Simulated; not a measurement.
# Timings for C4H16O8Ti2: PBE, CCSD(T) and more

C4H16O8Ti2 has 30 atoms, and is taken here as neutral and with spin multiplicity 1. A run at the CCSD(T)/def2-SVP level (288 basis functions) needed 19 s, on one NVIDIA H100 GPU and 4 threads of an AMD EPYC 7R13 (Zen 3). Every run below took under a minute.

Neighbour distances include: Ti–Ti 3.74 Å, Ti–O 1.74 to 2.28 Å, C–O 1.39 to 1.40 Å, Ti–H 2.33 Å. Single points, run with an electronic-structure code. Each run used one NVIDIA H100 GPU and 4 threads of an AMD EPYC 7R13 (Zen 3).

| Method | Basis | Energy (hartree) | Dipole (D) | Wall time | Notes |
| --- | --- | --- | --- | --- | --- |
| LDA | def2-TZVPP | −2453.74213 | 2.21 | 5.6 s | also forces |
| PBE-D4 | def2-TZVPP | −2462.31284 | 2.01 | 5.0 s | also forces |
| B97M-V | def2-TZVPP | −2462.94951 | 1.77 | 8.3 s | also forces |
| r²SCAN-D4 | def2-TZVPP | −2463.13858 | 1.95 | 6.5 s | also forces |
| B3LYP-D4 | def2-TZVPP | −2463.64627 | 1.91 | 6.1 s | also forces |
| PBE0-D4 | def2-TZVPP | −2462.31906 | 1.83 | 5.7 s | also forces |
| ωB97M-V | def2-TZVPP | −2463.14414 | 1.75 | 9.6 s | also forces |
| B2PLYP | def2-TZVPP | −2462.69396 | – | 8.2 s |  |
| MP2 | def2-TZVPP | −2460.73287 | – | 4.9 s |  |
| CCSD(T) | def2-SVP (288 functions) | −2458.95309 | – | 19 s |  |

No ratio to PBE-D4/def2-TZVPP is drawn for the higher levels, because of different settings or a GPU on a shared host.

Times are wall-clock times, each measured once on a shared host, where other jobs can slow it. Other jobs may have used the GPU too. The program was a development build of December 2026, and later builds may differ in speed. Unless noted, its times include a search for a lower state from other starts. Results belong to these settings; their convergence is not shown here.
